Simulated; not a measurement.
BSiH4O: results and run times by method

BSiH4O (SMILES BO[SiH2]) has 7 atoms, and is taken here as neutral and with spin multiplicity 2. A run at the CCSD(T)/def2-TZVPP level (160 basis functions) took 70 s, on 2 threads of an Arm Neoverse V1. Every run below took under five minutes.

Neighbour distances: Si–O 1.66 Å, B–O 1.35 Å, Si–H 1.49 Å, B–H 1.20 Å. Single points, computed with an electronic-structure code. Settings: def2-TZVPP (160 functions); unrestricted. Each run used 2 threads of an Arm Neoverse V1.

Method     Energy (hartree)  Correlation energy (hartree)  Wall time  Notes
PBE-D4     −391.74959        –                             2.6 s
r²SCAN-D4  −391.94771        –                             6.0 s
B3LYP-D4   −392.06921        –                             3.1 s
PBE0-D4    −391.78778        –                             3.3 s
ωB97M-V    −391.96155        –                             11 s
CCSD(T)    −391.38165        −0.48641                      70 s       7 frozen orbitals

No ratio to PBE-D4 is drawn for the higher levels, because of different settings or searches for a lower state.

The CCSD(T) run was launched with:
    dft run in.yaml --threads 2 --pin off --events-out ev --progress --plain --max-ram 4352MiB

Times are wall-clock times, each measured once on a host shared with other jobs, which makes it rough. The times of the program are those of a development build of December 2026. Unless noted, its times include a search for a lower state from other starts. Results belong to these settings; their convergence is not shown here.
